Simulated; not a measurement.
# BSiNH5: results and run times by method

BSiNH5 has 8 atoms, and is taken here with a charge of +1 and with spin multiplicity 1. A run at the CCSD(T)/def2-TZVPP level (174 basis functions) took 21 s, on 2 threads of an Arm Neoverse V1. Every run below took under a minute.

Neighbour distances include: Si–N 1.92 Å, B–Si 1.91 Å, Si–H 1.49 Å, N–H 1.02 Å. Single points, run with an electronic-structure code. Settings: def2-TZVPP (174 functions). Hardware for each run: 2 threads of an Arm Neoverse V1.
- PBE-D4: 1.8 s; energy −371.52982 hartree
- r²SCAN-D4: 2.9 s; energy −371.71012 hartree
- B3LYP-D4: 2.1 s; energy −371.82730 hartree
- PBE0-D4: 2.0 s; energy −371.56554 hartree, HOMO–LUMO gap 3.19 eV
- ωB97M-V: 7.5 s; energy −371.72213 hartree
- CCSD(T) (7 frozen orbitals): 21 s; energy −371.16809 hartree, correlation energy −0.47806 hartree

With matching settings and hardware, r²SCAN-D4 took about 1.6 times as long as PBE-D4, ωB97M-V about 4.2 times and CCSD(T) about 11 times.

The CCSD(T) run was launched with `dft run in.yaml --threads 2 --pin off --events-out ev --progress --plain --max-ram 4352MiB`.

Each time is the wall time of a single run on a host shared with other jobs, which makes it rough. The times of the program are those of a development build of December 2026. Unless noted, its times include a search for a lower state from other starts. The results hold for the settings shown, and need not be converged.
